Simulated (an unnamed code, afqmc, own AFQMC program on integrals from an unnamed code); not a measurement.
GeNH2: results and run times by method

GeNH2 has 4 atoms, and is taken here as neutral and with spin multiplicity 2. A run at the CCSDT(Q)/cc-pVTZ level (101 basis functions) finished in 28 s in the unnamed code, on one NVIDIA H100 GPU and 2 threads of an AMD EPYC 7R13 (Zen 3).

Neighbour distances: Ge–N 1.73 Å, Ge–H 1.53 Å. Single points, computed with the unnamed code.

Method    Basis                       Energy (hartree)  Correlation energy (hartree)  Wall time  Hardware                                            Notes
PBE       cc-pVTZ (101 functions)     −2132.50698       –                             2.4 s      1 × NVIDIA H100 + 2 threads, AMD EPYC 7R13 (Zen 3)  unrestricted
r²SCAN    cc-pVTZ (101 functions)     −2132.84892       –                             5.5 s      1 thread, AMD EPYC 7R13 (Zen 3)                     unrestricted
HF        cc-pVTZ (101 functions)     −2130.93910       –                             8.5 s      1 thread, AMD EPYC 7R13 (Zen 3)                     unrestricted
B3LYP     cc-pVTZ (101 functions)     −2132.93595       –                             3.6 s      1 × NVIDIA H100 + 2 threads, AMD EPYC 7R13 (Zen 3)  unrestricted
HSE06     cc-pVTZ (101 functions)     −2132.55368       –                             3.6 s      1 × NVIDIA H100 + 2 threads, AMD EPYC 7R13 (Zen 3)  unrestricted
ωB97M-V   cc-pVTZ (101 functions)     −2132.74207       –                             11 s       1 thread, AMD EPYC 7R13 (Zen 3)                     unrestricted
B2PLYP    cc-pVTZ (101 functions)     −2132.42763       –                             2.4 s      1 × NVIDIA H100 + 2 threads, AMD EPYC 7R13 (Zen 3)  15 frozen orbitals; unrestricted
MP2       def2-SVP (56 functions)     −2130.78061       −0.23893                      2.3 s      1 thread, Arm Neoverse V2                           15 frozen orbitals; restricted open-shell; also forces
RPA@PBE   cc-pVTZ (101 functions)     −2131.39612       −0.51759                      2.8 s      1 × NVIDIA H100 + 2 threads, AMD EPYC 7R13 (Zen 3)  15 frozen orbitals; unrestricted
CCSD(T)   def2-TZVPP (107 functions)  −2131.20982       −0.32936                      13 s       1 × NVIDIA H100 + 1 thread, AMD EPYC 7R13 (Zen 3)   15 frozen orbitals; unrestricted
CCSD(T)   def2-QZVPP (206 functions)  −2131.27259       −0.34664                      26 s       1 × NVIDIA H100 + 1 thread, AMD EPYC 7R13 (Zen 3)   15 frozen orbitals; unrestricted
CCSDT(Q)  cc-pVTZ (101 functions)     −2131.25186       −0.33414                      28 s       1 × NVIDIA H100 + 2 threads, AMD EPYC 7R13 (Zen 3)  15 frozen orbitals; unrestricted

No ratio to PBE/cc-pVTZ is drawn for the higher levels, because of different hardware or settings or searches for a lower state. Some correlated runs don't start from the lowest Hartree–Fock determinant. ⟨S²⟩ of the unrestricted determinant reaches 1.37, against 0.75 for a pure spin state. The T1 diagnostic reaches 0.092, so coupled cluster is less dependable here than usual.

The geometry is the same as above. Single points, run with afqmc (an in-house AFQMC program). Settings: unrestricted; 11 correlated electrons; integrals made beforehand.

Method      Basis                    Energy (hartree)  Hardware                                               Notes
AFQMC/CISD  cc-pVDZ (51 functions)   −2131.10566       1 thread, Intel Xeon Platinum 8488C (Sapphire Rapids)  phaseless, with the CISD trial state; statistical error 0.74 millihartree
AFQMC/CISD  cc-pVTZ (101 functions)  −2131.24875       1 × NVIDIA H100 + 2 threads, AMD EPYC 7R13 (Zen 3)     phaseless, with the CISD trial state; statistical error 0.24 millihartree

Another geometry was used too. Neighbour distances: Ge–N 1.74 Å, Ge–H 1.54 Å. The geometry need not be a minimum. Single points, run with the unnamed code. Settings: cc-pVDZ (51 functions). Each run used 1 thread of an Arm Neoverse V2.

Method          Energy (hartree)  Wall time  Notes
PBE             −2132.41589       1.4 s      unrestricted
SC-NEVPT2(5,5)  −2131.06453       1.9 s      frozen core; restricted open-shell

No cost ratio is given, since the runs differ in settings.

The CCSDT(Q)/cc-pVTZ run was launched with:
    dft run in.yaml --threads 2 --pin off --events-out ev --progress --plain --max-ram 24576MiB --backend cuda --devices 0, --max-vram 18GiB

Times are wall-clock times, each measured once on a shared host, where other jobs can slow it. Other jobs may have used the GPU too. The times of the unnamed code are those of a development build of December 2026. Unless noted, its times include a search for a lower state from other starts. The results hold for the settings shown, and need not be converged.
